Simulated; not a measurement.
# The cost of calculations on C2H4AlO

C2H4AlO (SMILES C[CH][O][Al]) has 8 atoms, and is taken here as neutral and with spin multiplicity 2. A run at the CCSD(T)/def2-SVP level (80 basis functions) finished in 14 s, on 2 threads of an Intel Xeon at 2.5 GHz (Skylake/Cascade Lake).

Neighbour distances: Al–O 1.72 Å, C–O 1.33 Å, C–C 1.49 Å, C–H 1.10 to 1.11 Å. Single points, run with an electronic-structure code. Settings: unrestricted. Hardware for each run: 2 threads of an Intel Xeon at 2.5 GHz (Skylake/Cascade Lake).

| Method | Basis | Energy (hartree) | Correlation energy (hartree) | Wall time | Notes |
| --- | --- | --- | --- | --- | --- |
| MP2 | def2-TZVPP (191 functions) | −395.51673 | −0.60771 | 17 s | 8 frozen orbitals |
| CCSD(T) | def2-SVP (80 functions) | −395.18980 | −0.54352 | 14 s | 8 frozen orbitals |

No cost ratio is given, since the runs differ in settings.

Another geometry was used too. Neighbour distances: Al–O 1.96 Å, C–O 1.24 Å, C–C 1.47 Å, C–H 1.10 to 1.11 Å. Single point, run with an electronic-structure code. Settings: def2-TZVPD (193 functions); unrestricted; no search from other starts. PBE0 took 9.3 s on 2 threads of an Intel Xeon at 2.5 GHz (Skylake/Cascade Lake). Result: energy −396.00592 hartree.

Another geometry was used too. Neighbour distances: Al–O 1.66 Å, C–O 1.34 Å, C–C 1.48 Å, C–H 1.08 to 1.10 Å. Single point, computed with an electronic-structure code. Settings: def2-SVP (80 functions); unrestricted; no search from other starts. r²SCAN-D4 took 3.9 s on 2 threads of an Intel Xeon at 2.5 GHz (Skylake/Cascade Lake). Result: energy −395.94242 hartree.

The CCSD(T)/def2-SVP run was launched with `dft run input.yaml --threads 2 --pin off --max-ram 4350MiB --events-out events.jsonl --progress --plain --runs-dir runs`.

Times are wall-clock times, each measured once on a shared host, where other jobs can slow it. The program was a development build of December 2026, and later builds may differ in speed. Unless noted, its times include a search for a lower state from other starts. Results belong to these settings; their convergence is not shown here.
